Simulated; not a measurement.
# The cost of calculations on CH4B2FN

CH4B2FN has 9 atoms, and is taken here with a charge of +1 and with spin multiplicity 2. A run at the B3LYP5/ANO-RCC-VTZP level (206 basis functions) took 14 s, on 2 threads of an AMD EPYC 7B13 (Zen 3). Every run below took under a minute.

Neighbour distances include: B–F 1.33 Å, C–N 1.26 Å, B–N 1.40 Å, B–C 1.54 Å. Single point, computed with an electronic-structure code. Settings: 6-31G* (78 functions); unrestricted. LDA took 2.6 s on 2 threads of an AMD EPYC 7B13 (Zen 3). Result: energy −242.42829 hartree.

Another geometry was used too. Neighbour distances include: B–F 1.19 Å, C–N 1.24 Å, B–N 1.59 to 1.88 Å, B–C 1.45 Å. The geometry need not be a minimum. Single point, run with an electronic-structure code. Settings: ANO-RCC-VTZP (206 functions); unrestricted. B3LYP5 took 14 s on 2 threads of an AMD EPYC 7B13 (Zen 3). Result: energy −244.55926 hartree.

The B3LYP5/ANO-RCC-VTZP run was launched with `dft run in.yaml --threads 2 --pin off --events-out ev --progress --plain --max-ram 4352MiB`.

Times are wall-clock times, each measured once on a shared host, where other jobs can slow it. The times of the program are those of a development build of December 2026. Unless noted, its times include a search for a lower state from other starts. Results belong to these settings; their convergence is not shown here.
